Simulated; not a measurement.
# Timings for Sc3AlP4: PBE and r²SCAN

The system is a crystal of composition Sc3AlP4. A run at the r²SCAN level (8 atoms, 6×6×6 k mesh) needed 8.2 s, on 2 threads of an Arm Neoverse V2. Every run below took under ten seconds.

Cell: 8 atoms, space group Pm-3m, edges of 5.272 Å, angles of 90°, 18.32 Å³ per atom. Single points with forces, stress and bands on a path, computed with an electronic-structure code. Settings: a 6×6×6 k mesh; no spin polarisation. Each one ran with 2 threads of an Arm Neoverse V2.

| Method | Basis | Gap (eV) | Pressure (GPa) | Wall time |
| --- | --- | --- | --- | --- |
| PBE | PAW, 420 eV | none | 0.1 | 3.4 s |
| r²SCAN | PAW, 500 eV | none | 0.0 | 8.2 s |

No ratio is drawn from the two times, since the runs differ in settings.

The r²SCAN run was launched with `dft run input.yaml --threads 2 --pin off --max-ram 3686MiB --backend cpu --events-out ev --progress --plain --runs-dir out`.

Each time is the wall time of a single run on a shared host, where other jobs can slow it. The program was a development build of December 2026, and later builds may differ in speed. The results hold for the settings shown, and need not be converged.
